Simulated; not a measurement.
# The cost of calculations on C2H8BIn

C2H8BIn (SMILES CC[BH2-][InH+]) has 12 atoms, and is taken here as neutral and with spin multiplicity 1. A run at the r²SCAN-D4/def2-SVP level (108 basis functions) took 2.2 s, on 2 threads of an Arm Neoverse V1. Every run below took under ten seconds.

Neighbour distances include: In–B 2.63 Å, C–C 1.54 Å, B–C 1.60 Å, In–H 2.01 Å. Single points, run with an electronic-structure code. Hardware for each run: 2 threads of an Arm Neoverse V1.
- r²SCAN-D4 (def2-SVP, 108 functions; no search from other starts; core potential): 2.2 s; energy −295.87648 hartree
- HF (STO-3G, 50 functions): 0.44 s; energy −5786.63075 hartree

No ratio is drawn from the two times, since the runs differ in settings.

The r²SCAN-D4/def2-SVP run was launched with `dft run input.yaml --threads 2 --pin off --max-ram 4350MiB --events-out events.jsonl --progress --plain --runs-dir runs`.

Times are wall-clock times, each measured once on a shared host, where other jobs can slow it. The times of the program are those of a development build of December 2026. Unless noted, its times include a search for a lower state from other starts. Results belong to these settings; their convergence is not shown here.
